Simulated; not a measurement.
# C3H8BFGe: results and run times by method

C3H8BFGe (SMILES B[CH2][GeH]([F])[CH]=C) has 14 atoms, and is taken here as neutral and with spin multiplicity 1. A run at the r²SCAN-D4/def2-SVP level (142 basis functions) took 0.78 s, on 4 threads of an AMD EPYC 9R45 (Zen 5). Every run below took under ten seconds.

Neighbour distances include: Ge–F 1.78 Å, Ge–C 1.97 to 2.00 Å, C–C 1.32 Å, B–C 1.55 Å. Single points, computed with an electronic-structure code. Each one ran with 4 threads of an AMD EPYC 9R45 (Zen 5).
- r²SCAN-D4 (def2-SVP, 142 functions; no search from other starts): 0.78 s; energy −2320.23079 hartree
- HF (STO-3G, 51 functions): 0.14 s; energy −2291.01747 hartree

No ratio is drawn from the two times, since the runs differ in settings.

The r²SCAN-D4/def2-SVP run was launched with `dft run input.yaml --threads 4 --pin off --max-ram 7830MiB --events-out events.jsonl --progress --plain --runs-dir runs`.

Each time is the wall time of a single run on a shared host, where other jobs can slow it. The program was a development build of December 2026, and later builds may differ in speed. Unless noted, its times include a search for a lower state from other starts. Results belong to these settings; their convergence is not shown here.
